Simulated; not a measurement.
# Timings for C2F2Li: r²SCAN, CCSD(T) and more

C2F2Li (SMILES F[C]1[Li-][C+]1F) has 5 atoms, and is taken here as neutral and with spin multiplicity 2. A run at the CCSD(T)/def2-SVP level (65 basis functions) took 31 s, on 1 thread of an Intel Xeon at 2.5 GHz (Skylake/Cascade Lake). Every run below took under a minute.

Neighbour distances: C–F 1.36 Å, C–C 1.29 Å, Li–C 2.01 Å. Single points, run with an electronic-structure code. Settings: unrestricted. Each run used 1 thread of an Intel Xeon at 2.5 GHz (Skylake/Cascade Lake).
- MP2 (def2-TZVPP, 143 functions; 4 frozen orbitals): 22 s; energy −282.86271 hartree, correlation energy −0.83265 hartree
- CCSD(T) (def2-SVP, 65 functions; 4 frozen orbitals): 31 s; energy −282.33895 hartree, correlation energy −0.65512 hartree

No ratio is drawn from the two times, since the runs differ in settings.

Another geometry was used too. Neighbour distances: C–F 1.37 Å, C–C 1.28 Å, Li–C 2.02 to 2.03 Å. Single point, run with an electronic-structure code. Settings: def2-SVP (65 functions); unrestricted; no search from other starts. r²SCAN-D4 took 11 s on 1 thread of an Intel Xeon at 2.5 GHz (Skylake/Cascade Lake). Result: energy −282.92259 hartree.

A busy host probably lengthened the run of r²SCAN-D4.

The CCSD(T)/def2-SVP run was launched with `dft run input.yaml --threads 1 --pin off --max-ram 2610MiB --events-out events.jsonl --progress --plain --runs-dir runs`.

Times are wall-clock times, each measured once on a shared host, where other jobs can slow it. The program was a development build of December 2026, and later builds may differ in speed. Unless noted, its times include a search for a lower state from other starts. The results hold for the settings shown, and need not be converged.
